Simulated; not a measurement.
# The cost of calculations on GaBPH2F

GaBPH2F (SMILES [BH][PH][Ga][F]) has 6 atoms, and is taken here as neutral and with spin multiplicity 3, which need not be its ground state. A run at the r²SCAN-D4/def2-SVP level (88 basis functions) needed 1.3 s, on 2 threads of an Intel Xeon 6975P-C (Granite Rapids).

Neighbour distances include: Ga–P 2.59 Å, Ga–F 1.81 Å, B–P 1.81 Å, P–H 1.44 Å. Single points, computed with an electronic-structure code. Settings: unrestricted. Each one ran with 2 threads of an Intel Xeon 6975P-C (Granite Rapids).

| Method | Basis | Energy (hartree) | Wall time | Notes |
| --- | --- | --- | --- | --- |
| r²SCAN-D4 | def2-SVP (88 functions) | −2391.49540 | 1.3 s | no search from other starts |
| HF | STO-3G (39 functions) | −2361.37080 | 2.1 s |  |

No ratio is drawn from the two times, since the runs differ in settings. ⟨S²⟩ of the unrestricted determinant reaches 2.21, against 2.00 for a pure spin state.

The r²SCAN-D4/def2-SVP run was launched with `dft run input.yaml --threads 2 --pin off --max-ram 4350MiB --events-out events.jsonl --progress --plain --runs-dir runs`.

Times are wall-clock times, each measured once on a shared host, where other jobs can slow it. The times of the program are those of a development build of December 2026. Unless noted, its times include a search for a lower state from other starts. The results hold for the settings shown, and need not be converged.
